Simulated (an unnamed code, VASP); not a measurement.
# RuB2N3 at 2 levels of theory: results, times and hardware

The system is a crystal of composition RuB2N3. A run at the r²SCAN level (12 atoms, 8×8×8 k mesh) took 28 min in VASP, with 1 MPI rank on an AMD EPYC (Zen 5).

Starting cell: 12 atoms, space group Cmc2_1, edges of 4.843, 4.843 and 4.456 Å, angles of 90°, 90° and 61.6°, 7.66 Å³ per atom. Relaxation of cell and atoms, computed with the unnamed code. Settings: plane waves to 420 eV with PAW; an 8×8×8 k mesh; no spin polarisation; PBE. Result: relaxed volume 7.65 Å³/atom, no gap.

Another cell: 12 atoms, space group Cmc2_1, edges of 4.845, 4.845 and 4.442 Å, angles of 90°, 90° and 61.7°, 7.65 Å³ per atom. Single point with forces, stress and fields on a grid, run with VASP 6.6.1. Settings: plane waves to 660 eV with PAW (B, N, Ru_pv); an 8×8×8 k mesh; no spin polarisation. r²SCAN took 28 min with 1 MPI rank on an AMD EPYC (Zen 5). Result: no gap, pressure −3.3 GPa, largest force 0.098 eV/Å.

The time of r²SCAN includes a first step with PBE, which took 7.2 min.

Each step of the r²SCAN run was launched with `mpirun -np 1 vasp_std > vasp.out`.

Times are wall-clock times, each measured once on a host shared with other jobs, which makes it rough. The unnamed code was a development build of December 2026. The results hold for the settings shown, and need not be converged.
